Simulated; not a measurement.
# C4H8BNSi at 3 levels of theory: results, times and hardware

C4H8BNSi (SMILES NC1=C([SiH3])BC=C1) has 15 atoms, and is taken here as neutral and with spin multiplicity 1. A run at the CCSD(T)/def2-SVP level (142 basis functions) needed 16 s, on 2 threads of an Intel Xeon 6975P-C (Granite Rapids). Every run below took under a minute.

Neighbour distances include: Si–C 1.84 Å, C–N 1.34 Å, C–C 1.34 to 1.51 Å, B–C 1.53 to 1.61 Å. Single points, run with an electronic-structure code. Each run used 2 threads of an Intel Xeon 6975P-C (Granite Rapids).

| Method | Basis | Energy (hartree) | Correlation energy (hartree) | Wall time | Notes |
| --- | --- | --- | --- | --- | --- |
| MP2 | def2-TZVPP (340 functions) | −525.31361 | −1.05395 | 13 s | 11 frozen orbitals |
| CCSD(T) | def2-SVP (142 functions) | −524.86250 | −0.96380 | 16 s | 11 frozen orbitals |

No cost ratio is given, since the runs differ in settings.

Another geometry was used too. Neighbour distances include: Si–C 1.86 Å, C–N 1.35 Å, C–C 1.33 to 1.49 Å, B–C 1.53 to 1.60 Å. Single point, computed with an electronic-structure code. Settings: def2-SVP (142 functions); no search from other starts. r²SCAN-D4 took 1.7 s on 2 threads of an Intel Xeon 6975P-C (Granite Rapids). Result: energy −525.85800 hartree, HOMO–LUMO gap 2.03 eV.

The CCSD(T)/def2-SVP run was launched with `dft run input.yaml --threads 2 --pin off --max-ram 5220MiB --events-out events.jsonl --progress --plain --runs-dir runs`.

Times are wall-clock times, each measured once on a host shared with other jobs, which makes it rough. The times of the program are those of a development build of December 2026. Unless noted, its times include a search for a lower state from other starts. Results belong to these settings; their convergence is not shown here.
